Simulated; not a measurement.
# Timings for InSiH4OF3: BLYP, CCSD(T) and more

InSiH4OF3 (SMILES [F][In-]([F])([F])[OH+][SiH3]) has 10 atoms, and is taken here as neutral and with spin multiplicity 1. A run at the CCSD(T)/def2-TZVPP level (272 basis functions) needed 9.9 min, on 4 threads of an Arm Neoverse V2.

Neighbour distances include: In–F 1.93 to 1.96 Å, In–O 2.22 Å, Si–O 1.71 Å, Si–H 1.47 to 1.49 Å. Single points, run with an electronic-structure code. Settings: core potential. Each one ran with 4 threads of an Arm Neoverse V2.

| Method | Basis | Energy (hartree) | Correlation energy (hartree) | HOMO–LUMO gap (eV) | Dipole (D) | Wall time | Notes |
| --- | --- | --- | --- | --- | --- | --- | --- |
| BLYP-D4 | def2-TZVPP (272 functions) | −857.04443 | – | 5.16 | – | 2.8 s |  |
| revPBE-D4 | def2-TZVPP (272 functions) | −856.98095 | – | 5.26 | – | 2.6 s |  |
| B97M-V | def2-TZVPP (272 functions) | −856.90772 | – | 5.88 | – | 11 s |  |
| r²SCAN-D4 | def2-TZVPP (272 functions) | −857.00106 | – | 5.93 | 4.55 | 6.5 s | also forces |
| BHLYP-D4 | def2-TZVPP (272 functions) | −856.89840 | – | 10.25 | – | 4.8 s |  |
| HSE06-D4 | def2-TZVPP (272 functions) | −856.59728 | – | 7.13 | – | 5.0 s |  |
| PBE0-D4 | def2-TZVPP (272 functions) | −856.62138 | – | 7.91 | – | 4.7 s |  |
| B2PLYP | def2-TZVPP (272 functions) | −856.57674 | – | – | – | 8.5 s | 13 frozen orbitals |
| MP2 | def2-QZVPP (500 functions) | −855.72134 | −1.70600 | – | – | 29 s | 13 frozen orbitals |
| RPA@PBE | def2-TZVPP (272 functions) | −856.02091 | −2.14198 | – | – | 9.0 s | 13 frozen orbitals |
| CCSD(T) | def2-TZVPP (272 functions) | −855.45026 | −1.46537 | – | – | 9.9 min | 13 frozen orbitals |

With matching settings and hardware, B2PLYP/def2-TZVPP took about 3.0 times as long as BLYP-D4/def2-TZVPP, RPA@PBE/def2-TZVPP about 3.2 times and CCSD(T)/def2-TZVPP about 210 times. No ratio to BLYP-D4/def2-TZVPP is drawn for r²SCAN-D4/def2-TZVPP or MP2/def2-QZVPP, since the runs differ in settings.

The CCSD(T)/def2-TZVPP run was launched with `dft run in.yaml --threads 4 --pin off --events-out ev --progress --plain --max-ram 11315MiB`.

Each time is the wall time of a single run on a host shared with other jobs, which makes it rough. The program was a development build of December 2026, and later builds may differ in speed. Unless noted, its times include a search for a lower state from other starts. The results hold for the settings shown, and need not be converged.
